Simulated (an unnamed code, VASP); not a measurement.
# Timings for PoS: PBE, HSE06 and more

The system is a crystal of composition PoS. A run at the HSE06 level (2 atoms, 6×6×6 k mesh) took 37 min in VASP, with 4 MPI ranks on an AMD EPYC 7R13 (Zen 3).

Cell: 2 atoms, space group Fm-3m, edges of 4.223 Å, angles of 60°, 26.62 Å³ per atom. Single points with forces and stress, computed with VASP 6.6.1.

| Method | Basis | k mesh | Gap (eV) | Pressure (GPa) | Wall time | Hardware | Notes |
| --- | --- | --- | --- | --- | --- | --- | --- |
| PBE+SOC | PAW (Po_d, S), 500 eV | 10×10×10 | – | 2.5 | 4.9 min | 1 MPI rank, AMD EPYC 7R13 (Zen 3) | noncollinear spin; also populations |
| r²SCAN | PAW (Po_d, S), 550 eV | 10×10×10 | none | −0.9 | 5.0 min | 1 MPI rank, AMD EPYC 7R13 (Zen 3) | no spin polarisation |
| HSE06 | PAW (Po_d, S), 400 eV | 6×6×6 | none | −3.0 | 37 min | 4 MPI ranks, AMD EPYC 7R13 (Zen 3) | no spin polarisation |

No ratio to PBE+SOC is drawn for r²SCAN or HSE06, since the runs differ in hardware or settings. The times of r²SCAN and HSE06 include a first step with PBE, which took 78 s and 7.8 s. A busy host probably lengthened the runs of PBE+SOC, r²SCAN and HSE06.

Starting cell: 2 atoms, space group R-3m, edges of 4.600 Å, angles of 48.9°, 25.41 Å³ per atom. Relaxation at fixed volume, computed with the unnamed code. Settings: plane waves to 600 eV with PAW; a 10×10×10 k mesh; no spin polarisation; r²SCAN. Result: no gap.

Each step of the HSE06 run was launched with `mpirun -np 4 vasp_std > vasp.out`.

Each time is the wall time of a single run on a shared host, where other jobs can slow it. The unnamed code was a development build of December 2026. The results hold for the settings shown, and need not be converged.
